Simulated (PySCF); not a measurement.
# How long does B97-2 take for C2H3BCl2F2?

C2H3BCl2F2 (SMILES FC(F)(Cl)CBCl) has 10 atoms, and is taken here as neutral and with spin multiplicity 1. An NMR calculation at the B97-2/pcSseg-1 level (148 basis functions) finished in 13 s in PySCF, on 1 thread of an Arm Neoverse V1. Every run below took under a minute.

Neighbour distances include: C–Cl 1.79 Å, B–Cl 1.75 Å, C–F 1.34 Å, C–C 1.51 Å. NMR calculations, run with PySCF 2.14.0 (with in-house routines). Settings: pcSseg-1 (148 functions); density fitting. Each run used 1 thread of an Arm Neoverse V1.
- B97-D: 18 s; mean C shielding 85.3 ppm, mean H shielding 27.46 ppm, HOMO–LUMO gap 4.89 eV
- BP86: 18 s; mean C shielding 82.7 ppm, mean H shielding 27.19 ppm, HOMO–LUMO gap 4.72 eV
- B97-2: 13 s; mean C shielding 92.7 ppm, mean H shielding 27.48 ppm, HOMO–LUMO gap 6.83 eV
- CAM-B3LYP: 18 s; mean C shielding 88.6 ppm, mean H shielding 27.46 ppm, HOMO–LUMO gap 9.61 eV
- mPW1PW91: 13 s; mean C shielding 91.1 ppm, mean H shielding 27.38 ppm, HOMO–LUMO gap 7.10 eV

On like hardware and at like settings, mPW1PW91 took about 0.71 times as long as B97-D. A ratio under one can come from fewer iterations or a quieter host.

Times are wall-clock times, each measured once on a host shared with other jobs, which makes it rough. Results belong to these settings; their convergence is not shown here.
